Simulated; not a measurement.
# What PBE and CCSD(T) cost for MgH3SO

MgH3SO has 6 atoms, and is taken here with a charge of +1 and with spin multiplicity 1. A run at the CCSD(T)/def2-TZVPP level (147 basis functions) took 29 s, on 2 threads of an Arm Neoverse V1.

Neighbour distances: Mg–O 1.73 Å, S–H 1.34 Å, O–H 0.98 Å. No bond of normal length joins MgHO and H2S, which come within 2.22 Å. Single points, computed with an electronic-structure code. Settings: def2-TZVPP (147 functions). Each run used 2 threads of an Arm Neoverse V1.

| Method | Energy (hartree) | Correlation energy (hartree) | HOMO–LUMO gap (eV) | Wall time | Notes |
| --- | --- | --- | --- | --- | --- |
| PBE-D4 | −674.71799 | – | – | 1.6 s |  |
| r²SCAN-D4 | −675.00088 | – | – | 3.3 s |  |
| B3LYP-D4 | −675.13708 | – | – | 2.4 s |  |
| PBE0-D4 | −674.76352 | – | 2.13 | 2.0 s |  |
| ωB97M-V | −675.02716 | – | – | 8.0 s |  |
| CCSD(T) | −674.23289 | −0.67354 | – | 29 s | 7 frozen orbitals |

With matching settings and hardware, r²SCAN-D4 took about 2.1 times as long as PBE-D4, ωB97M-V about 5.1 times and CCSD(T) about 18 times.

The CCSD(T) run was launched with `dft run in.yaml --threads 2 --pin off --events-out ev --progress --plain --max-ram 4352MiB`.

Times are wall-clock times, each measured once on a shared host, where other jobs can slow it. The times of the program are those of a development build of December 2026. Unless noted, its times include a search for a lower state from other starts. Results belong to these settings; their convergence is not shown here.
